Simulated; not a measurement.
# The cost of calculations on GaSiNH6

GaSiNH6 has 9 atoms, and is taken here as neutral and with spin multiplicity 1. A run at the r²SCAN-D4/def2-SVP level (94 basis functions) needed 3.6 s, on 2 threads of an AMD EPYC (Zen 3). Every run below took under ten seconds.

Neighbour distances: Ga–N 1.94 Å, Si–N 1.72 Å, Si–H 1.47 Å, N–H 1.02 Å. No bond of normal length joins GaSiNH4, H and H, which come within 0.80 Å. Single points, computed with an electronic-structure code. Hardware for each run: 2 threads of an AMD EPYC (Zen 3).

| Method | Basis | Energy (hartree) | Wall time | Notes |
| --- | --- | --- | --- | --- |
| r²SCAN-D4 | def2-SVP (94 functions) | −2272.24675 | 3.6 s | no search from other starts |
| HF | STO-3G (38 functions) | −2243.63665 | 3.9 s |  |

No cost ratio is given, since the runs differ in settings.

The r²SCAN-D4/def2-SVP run was launched with `dft run input.yaml --threads 2 --pin off --max-ram 4350MiB --events-out events.jsonl --progress --plain --runs-dir runs`.

Each time is the wall time of a single run on a host shared with other jobs, which makes it rough. The times of the program are those of a development build of December 2026. Unless noted, its times include a search for a lower state from other starts. The results hold for the settings shown, and need not be converged.
